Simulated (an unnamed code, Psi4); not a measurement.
# How long does CCSD(T) take for CH4AlN?

CH4AlN (SMILES C#[N+][AlH3-]) has 7 atoms, and is taken here as neutral and with spin multiplicity 1. A run at the CCSD(T)/cc-pVDZ level (66 basis functions) needed 6.0 s in Psi4, on 1 thread of an Intel Xeon 6975P-C (Granite Rapids).

Neighbour distances: Al–N 2.00 Å, C–N 1.14 Å, Al–H 1.56 to 1.57 Å, C–H 1.06 Å. Single points, run with Psi4 1.11.

| Method | Basis | Energy (hartree) | HOMO–LUMO gap (eV) | Dipole (D) | Wall time | Hardware | Notes |
| --- | --- | --- | --- | --- | --- | --- | --- |
| BLYP | def2-SVP (66 functions) | −337.46236 | 3.94 | 5.91 | 9.6 s | 1 thread, Intel Xeon 6975P-C (Granite Rapids) | also forces |
| HF | def2-SVP (66 functions) | −336.37847 | 13.45 | 7.00 | 2.5 s | 1 thread, Intel Xeon 6975P-C (Granite Rapids) |  |
| B3LYP | 6-31G* (57 functions) | −337.65260 | 5.95 | 6.27 | 20 s | 1 thread, Intel Xeon Platinum 8488C (Sapphire Rapids) | Cartesian functions; also forces |
| ωB97M-V | def2-SVPD (96 functions) | −337.43726 | 10.37 | 6.45 | 88 s | 1 thread, AMD EPYC 9R45 (Zen 5) |  |
| B2PLYP | def2-SVPD (96 functions) | −337.28900 | – | – | 11 s | 1 thread, AMD EPYC 9R45 (Zen 5) | 7 frozen orbitals; density fitting for correlation |

No ratio to BLYP/def2-SVP is drawn for B3LYP/6-31G*, ωB97M-V/def2-SVPD or B2PLYP/def2-SVPD, since the runs differ in hardware and settings.

Another geometry was used too. Neighbour distances: Al–N 2.08 Å, C–N 1.15 Å, Al–H 1.60 Å, C–H 1.08 Å. Single point, computed with Psi4 1.11. Settings: cc-pVDZ (66 functions). CCSD(T) (7 frozen orbitals) took 6.0 s on 1 thread of an Intel Xeon 6975P-C (Granite Rapids). Result: energy −336.94835 hartree, correlation energy −0.41312 hartree.

Another geometry was used too. Neighbour distances: Al–N 2.01 Å, C–N 1.14 Å, Al–H 1.56 to 1.57 Å, C–H 1.06 Å. Single point, computed with the unnamed code. Settings: def2-SVP (66 functions); no search from other starts. r²SCAN-D4 result: energy −337.40245 hartree.

The CCSD(T)/cc-pVDZ run was launched with `psi4 -n 1 input.dat output.dat`.

Each time is the wall time of a single run on a shared host, where other jobs can slow it. Results belong to these settings; their convergence is not shown here.
